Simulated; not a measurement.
Timings for C9H10: LDA, CCSD(T) and more

C9H10 (SMILES c1ccc(C2CC2)cc1) has 19 atoms, and is taken here as neutral and with spin multiplicity 1. A run at the CCSD(T)/def2-TZVPP level (419 basis functions) finished in 21 s, on one NVIDIA H100 GPU and 2 threads of an AMD EPYC 7R13 (Zen 3). Every run below took under a minute.

Neighbour distances: C–C 1.38 to 1.50 Å, C–H 1.08 to 1.09 Å. Single points, computed with an electronic-structure code. Hardware for each run: one NVIDIA H100 GPU and 2 threads of an AMD EPYC 7R13 (Zen 3).

Method     Basis                       Energy (hartree)  Correlation energy (hartree)  HOMO–LUMO gap (eV)  Dipole (D)  Wall time  Notes
LDA        def2-TZVPP (419 functions)  −345.83578        –                             4.56                –           6.0 s
BLYP-D4    def2-TZVPP (419 functions)  −348.94575        –                             4.59                –           5.5 s
B97M-V     def2-TZVPP (419 functions)  −349.10143        –                             5.00                –           4.5 s
r²SCAN-D4  def2-TZVPP (419 functions)  −348.87210        –                             4.94                0.64        4.2 s      also forces
HSE06-D4   def2-TZVPP (419 functions)  −348.64692        –                             5.71                –           6.0 s
PBE0-D4    def2-TZVPP (419 functions)  −348.66879        –                             6.47                –           4.7 s
ωB97X-V    def2-TZVPP (419 functions)  −348.97880        –                             10.66               –           6.0 s
B2PLYP     def2-TZVPP (419 functions)  −348.75599        –                             –                   –           7.5 s      9 frozen orbitals
MP2        def2-QZVPP (813 functions)  −348.28301        −1.53861                      –                   –           11 s       9 frozen orbitals
RPA@PBE    def2-TZVPP (419 functions)  −348.97294        −2.31818                      –                   –           7.5 s      9 frozen orbitals
CCSD(T)    def2-TZVPP (419 functions)  −348.29526        −1.56552                      –                   –           21 s       9 frozen orbitals

No ratio to LDA/def2-TZVPP is drawn for the higher levels, because of different settings or a GPU on a shared host.

The CCSD(T)/def2-TZVPP run was launched with:
    dft run in.yaml --threads 2 --pin off --events-out ev --progress --plain --max-ram 32768MiB --backend cuda --devices 0, --max-vram 18GiB

Times are wall-clock times, each measured once on a shared host, where other jobs can slow it. Other jobs may have used the GPU too. The program was a development build of December 2026, and later builds may differ in speed. Unless noted, its times include a search for a lower state from other starts. Results belong to these settings; their convergence is not shown here.
